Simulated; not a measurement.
How long does HSE06 take for MoSi95C96?

The system is a supercell of composition MoSi95C96. A run at the HSE06 level (192 atoms, 1×1×1 shifted k mesh) finished in 2.3 min, on one NVIDIA GB300 GPU and 8 threads of an Arm Neoverse V2.

Cell: 192 atoms, edges of 12.312, 15.994 and 10.076 Å, angles of 90°, 10.33 Å³ per atom. Single point with forces, populations and analysis of states, run with an electronic-structure code. Settings: plane waves to 420 eV with PAW; a 1×1×1 shifted k mesh; no spin polarisation; symmetry off. HSE06 took 2.3 min on one NVIDIA GB300 GPU and 8 threads of an Arm Neoverse V2. Result: gap 1.35 eV, largest force 0.316 eV/Å.

Starting cell: 192 atoms, edges of 12.312, 15.994 and 10.076 Å, angles of 90°, 10.33 Å³ per atom. Its atoms' positions may differ from those above. Relaxation of the atoms, run with an electronic-structure code. Further output: populations. Settings: plane waves to 420 eV with PAW; a 1×1×1 shifted k mesh; no spin polarisation; symmetry off. PBEsol took 15 s on one NVIDIA GB300 GPU and 8 threads of an Arm Neoverse V2. Result: no gap.

The HSE06 run was launched with:
    dft run in.yaml --threads 8 --pin off --max-ram 118750MiB --runs-dir r --events-out ev --progress --plain --backend cuda --devices 0,

Times are wall-clock times, each measured once on a host shared with other jobs, which makes it rough. Other jobs may have used the GPU too. The program was a development build of December 2026, and later builds may differ in speed. Gaps lie between the cell's highest filled and lowest empty level on the k mesh. The 1×1×1 mesh is coarse, and a denser one would cost more. Results belong to these settings; their convergence is not shown here.
